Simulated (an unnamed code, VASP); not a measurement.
# MnB24P25: results and run times by method

The system is a slab of composition MnB24P25. A run at the HSE06 level (50 atoms, 1×1×1 k mesh) took 2.6 min in the unnamed code, on one NVIDIA H100 GPU and 2 threads of an AMD EPYC 7R13 (Zen 3).

Cell: 50 atoms, edges of 16.000, 16.000 and 15.000 Å, angles of 90°, 90° and 120°. Single points with forces, populations and analysis of states, computed with the unnamed code. Settings: a 1×1×1 k mesh; spin-polarised. Each one ran with one NVIDIA H100 GPU and 2 threads of an AMD EPYC 7R13 (Zen 3).

| Method | Basis | Gap (eV) | Largest force (eV/Å) | Net moment (μB) | Wall time |
| --- | --- | --- | --- | --- | --- |
| r²SCAN | PAW, 500 eV | 0.54 | 0.524 | 4.00 | 46 s |
| HSE06 | PAW, 420 eV | – | 1.037 | – | 2.6 min |

No cost ratio is given, since the runs differ in settings. At one k point in this cell, the results of HSE06 may be off. The forces show that the atoms are well away from equilibrium.

The cell is the same as above. Single points with forces, stress and populations, computed with VASP 6.6.1. Settings: a 1×1×1 k mesh; spin-polarised.

| Method | Basis | Largest force (eV/Å) | Net moment (μB) | Hardware | Notes |
| --- | --- | --- | --- | --- | --- |
| PBEsol | PAW (B, Mn_pv, P), 420 eV | 0.037 | 4.00 | 1 MPI rank, Intel Xeon | also fields on a grid |
| r²SCAN | PAW (B, Mn_pv, P), 460 eV | 0.569 | 4.00 | 4 MPI ranks, Intel Xeon Platinum 8559C (Emerald Rapids) |  |

The HSE06 run was launched with `dft run in.yaml --threads 2 --pin off --max-ram 20900MiB --runs-dir r --events-out ev --progress --plain --backend cuda --devices 0, --max-vram 18GiB`.

Times are wall-clock times, each measured once on a shared host, where other jobs can slow it. Other jobs may have used the GPU too. The unnamed code was a development build of December 2026, and later builds may differ in speed. With spin, its times can include a search for a lower state. Gaps lie between the cell's highest filled and lowest empty level on the k mesh. Results belong to these settings; their convergence is not shown here.
